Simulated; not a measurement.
# Timings for CNa8: PBE, RPA@PBE and more

CNa8 has 9 atoms, and is taken here with a charge of −1 and with spin multiplicity 2. A run at the RPA@PBE/def2-TZVPD level (317 basis functions) took 43 s, on 4 threads of an Arm Neoverse V2, building on an earlier run. Every run below took under five minutes.

Neighbour distances: Na–Na 3.24 to 3.90 Å, Na–C 2.40 to 2.49 Å. Single points, run with an electronic-structure code. Settings: unrestricted; no search from other starts. Each run used 4 threads of an Arm Neoverse V2.

| Method | Basis | Energy (hartree) | Correlation energy (hartree) | Wall time | Notes |
| --- | --- | --- | --- | --- | --- |
| BLYP-D4 | def2-TZVPD (317 functions) | −1336.44511 | – | 22 s | started from an earlier run |
| PBE-D4 | def2-TZVPD (317 functions) | −1335.49480 | – | 22 s | started from an earlier run; also forces |
| r²SCAN-D4 | def2-TZVPD (317 functions) | −1336.18053 | – | 2.4 min | started from an earlier run |
| HF | STO-3G (77 functions) | −1314.49518 | – | 0.90 s |  |
| B3LYP-D4 | def2-TZVPD (317 functions) | −1336.55420 | – | 67 s | started from an earlier run |
| PBE0-D4 | def2-TZVPD (317 functions) | −1335.58711 | – | 46 s | started from an earlier run |
| r²SCAN0-D4 | def2-TZVPD (317 functions) | −1336.10801 | – | 81 s | started from an earlier run |
| MP2 | def2-TZVPD (317 functions) | −1334.20157 | −1.53922 | 51 s | 9 frozen orbitals; started from an earlier run |
| RPA@PBE | def2-TZVPD (317 functions) | −1335.06851 | −2.51848 | 43 s | 9 frozen orbitals; started from an earlier run |

No ratio to PBE-D4/def2-TZVPD is drawn for the higher levels, since the runs differ in settings. The highest filled level lies above zero in at least one run, where the extra charge is then held only by the finite basis. ⟨S²⟩ of the unrestricted determinant reaches 4.08, against 0.75 for a pure spin state.

The RPA@PBE/def2-TZVPD run was launched with `dft run in.yaml --threads 4 --pin off --events-out ev --progress --plain --max-ram 4787MiB`.

Times are wall-clock times, each measured once on a shared host, where other jobs can slow it. The times of the program are those of a development build of December 2026. The results hold for the settings shown, and need not be converged.
